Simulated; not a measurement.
How long does CCSD(T) take for BSiH4Cl2F?

BSiH4Cl2F has 9 atoms, and is taken here as neutral and with spin multiplicity 1. A run at the CCSD(T)/def2-TZVPP level (244 basis functions) took 96 s, on 4 threads of an Arm Neoverse V2.

Neighbour distances: B–Cl 1.74 Å, B–F 1.31 Å, Si–H 1.48 to 1.49 Å. No bond of normal length joins BCl2F and SiH4, which come within 2.89 Å. The geometry need not be a minimum. Single points, computed with an electronic-structure code. Each one ran with 4 threads of an Arm Neoverse V2.

Method     Basis                       Energy (hartree)  Correlation energy (hartree)  HOMO–LUMO gap (eV)  Wall time  Notes
BLYP-D4    def2-TZVPP (244 functions)  −1337.18333       –                             –                   1.6 s
PBE-D4     def2-TZVPP (244 functions)  −1336.53848       –                             –                   1.6 s
B97M-V     def2-TZVPP (244 functions)  −1336.87048       –                             –                   6.5 s
r²SCAN-D4  def2-TZVPP (244 functions)  −1337.05983       –                             –                   3.2 s
HF         STO-3G (41 functions)       −1319.62252       –                             –                   0.10 s
B3LYP-D4   def2-TZVPP (244 functions)  −1337.27649       –                             –                   2.0 s
PBE0-D4    def2-TZVPP (244 functions)  −1336.64983       –                             8.40                2.4 s
ωB97M-V    def2-TZVPP (244 functions)  −1337.09345       –                             –                   7.5 s
B2PLYP     def2-TZVPP (244 functions)  −1336.74447       –                             –                   3.8 s      17 frozen orbitals
MP2        def2-QZVPP (444 functions)  −1335.58953       −0.94386                      –                   13 s       17 frozen orbitals
RPA@PBE    def2-TZVPP (244 functions)  −1335.98802       −1.44826                      –                   3.6 s      17 frozen orbitals
CCSD(T)    def2-TZVPP (244 functions)  −1335.56438       −0.95875                      –                   96 s       17 frozen orbitals

On like hardware and at like settings, B2PLYP/def2-TZVPP took about 2.5 times as long as PBE-D4/def2-TZVPP, RPA@PBE/def2-TZVPP about 2.3 times and CCSD(T)/def2-TZVPP about 62 times. No ratio to PBE-D4/def2-TZVPP is drawn for MP2/def2-QZVPP, since the runs differ in settings.

The CCSD(T)/def2-TZVPP run was launched with:
    dft run in.yaml --threads 4 --pin off --events-out ev --progress --plain --max-ram 9574MiB

Times are wall-clock times, each measured once on a shared host, where other jobs can slow it. The times of the program are those of a development build of December 2026. Unless noted, its times include a search for a lower state from other starts. Results belong to these settings; their convergence is not shown here.
